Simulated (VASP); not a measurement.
# What PBE and r²SCAN cost for Mo3Si4

The system is a crystal of composition Mo3Si4. A run at the r²SCAN level (7 atoms, 6×6×8 k mesh) finished in 4.8 min in VASP, with 1 MPI rank on an Intel Xeon. Every run below took under five minutes.

Cell: 7 atoms, space group P6/mmm, edges of 5.260, 5.260 and 4.449 Å, angles of 90°, 90° and 120°, 15.23 Å³ per atom. Single points with forces and stress, run with VASP 6.6.1. Settings: a 6×6×8 k mesh; no spin polarisation.

| Method | Basis | Gap (eV) | Pressure (GPa) | Largest force (eV/Å) | Wall time | Hardware | Notes |
| --- | --- | --- | --- | --- | --- | --- | --- |
| PBE | PAW (Mo_sv, Si), 520 eV | none | 0.2 | 0.004 | 72 s | 1 MPI rank, Intel Xeon Platinum 8559C (Emerald Rapids) |  |
| r²SCAN | PAW (Mo_sv, Si), 550 eV | none | −2.0 | 0.074 | 4.8 min | 1 MPI rank, Intel Xeon | also fields on a grid |

No ratio is drawn from the two times, since the runs differ in hardware and settings. The time of r²SCAN includes a first step with PBE, which took 76 s.

Each step of the r²SCAN run was launched with `mpirun -np 1 vasp_std > vasp.out`.

Times are wall-clock times, each measured once on a shared host, where other jobs can slow it. Results belong to these settings; their convergence is not shown here.
